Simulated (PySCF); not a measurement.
# What PBE0 and B3LYP cost for C5H12F2Si

C5H12F2Si (SMILES CC(C)(C)[SiH2]C(F)F) has 20 atoms, and is taken here as neutral and with spin multiplicity 1. An NMR calculation at the B3LYP/pcSseg-1 level (203 basis functions) needed 63 s in PySCF, on 1 thread of an Arm Neoverse N1.

Neighbour distances include: Si–C 1.90 to 1.93 Å, C–F 1.36 Å, C–C 1.53 Å, Si–H 1.49 to 1.50 Å. NMR calculations, run with PySCF 2.14.0 (with in-house routines). Settings: pcSseg-1 (203 functions); density fitting. Hardware for each run: 1 thread of an Arm Neoverse N1.
- B3LYP: 63 s; mean C shielding 132.8 ppm, mean H shielding 29.41 ppm, HOMO–LUMO gap 8.31 eV
- PBE0 (continuum solvent, chloroform): 67 s; mean C shielding 139.2 ppm, mean H shielding 29.24 ppm, HOMO–LUMO gap 8.74 eV

No cost ratio is given, since the runs differ in settings.

Times are wall-clock times, each measured once on a host shared with other jobs, which makes it rough. The results hold for the settings shown, and need not be converged.
